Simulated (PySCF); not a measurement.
# C5H5FN at 3 levels of theory: results, times and hardware

C5H5FN (SMILES Cc1ccc(F)[n-]1) has 12 atoms, and is taken here with a charge of −1 and with spin multiplicity 1. A TDDFT calculation at the PBE0/def2-SVPD level (183 basis functions) finished in 26 s in PySCF, on 1 thread of an Intel Xeon Platinum 8488C (Sapphire Rapids). Every run below took under a minute.

Neighbour distances: C–F 1.38 Å, C–N 1.33 to 1.36 Å, C–C 1.38 to 1.50 Å, C–H 1.08 to 1.09 Å. TDDFT calculations with polarisability, computed with PySCF 2.14.0 (with in-house routines). Settings: density fitting. Each one ran with 1 thread of an Intel Xeon Platinum 8488C (Sapphire Rapids).

| Method | Basis | Lowest singlet excitation (eV) | HOMO–LUMO gap (eV) | Wall time | Notes |
| --- | --- | --- | --- | --- | --- |
| BP86 | pcSseg-0 (73 functions) | 5.03 | 5.03 | 10 s | 3 singlets and 2 triplets; Tamm–Dancoff |
| KT3 | pcseg-1 (123 functions) | 4.02 | 4.00 | 19 s | 1 singlet and 2 triplets |
| PBE0 | def2-SVPD (183 functions) | 3.83 | 4.81 | 26 s | 6 singlets and 2 triplets |

No ratio to BP86/pcSseg-0 is drawn for PBE0/def2-SVPD, since the runs differ in settings.

Each time is the wall time of a single run on a shared host, where other jobs can slow it. Results belong to these settings; their convergence is not shown here.
